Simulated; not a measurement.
# Timings for C6H21In3O3: PBE, PBE0 and more

C6H21In3O3 has 33 atoms, and is taken here as neutral and with spin multiplicity 3, which need not be its ground state. A run at the PBE0-D4/def2-SVP level (309 basis functions) took 50 s, on 4 threads of an Arm Neoverse V2. Every run below took under five minutes.

Neighbour distances: In–O 2.17 Å, In–C 2.15 to 2.16 Å, O–H 0.96 Å, C–H 1.10 Å. Single points, run with an electronic-structure code. Settings: def2-SVP (309 functions); unrestricted; no search from other starts; core potential. Each one ran with 4 threads of an Arm Neoverse V2.
- PBE-D4 (started from an earlier run): 36 s; energy −1036.36820 hartree
- r²SCAN-D4 (started from an earlier run): 75 s; energy −1036.88093 hartree
- PBE0-D4: 50 s; energy −1036.40497 hartree

No ratio to PBE-D4 is drawn for r²SCAN-D4 or PBE0-D4, because of different settings or a start from an earlier run.

The PBE0-D4 run was launched with `dft run in.yaml --threads 4 --pin off --events-out ev --progress --plain --max-ram 6963MiB`.

Each time is the wall time of a single run on a host shared with other jobs, which makes it rough. The program was a development build of December 2026, and later builds may differ in speed. Results belong to these settings; their convergence is not shown here.
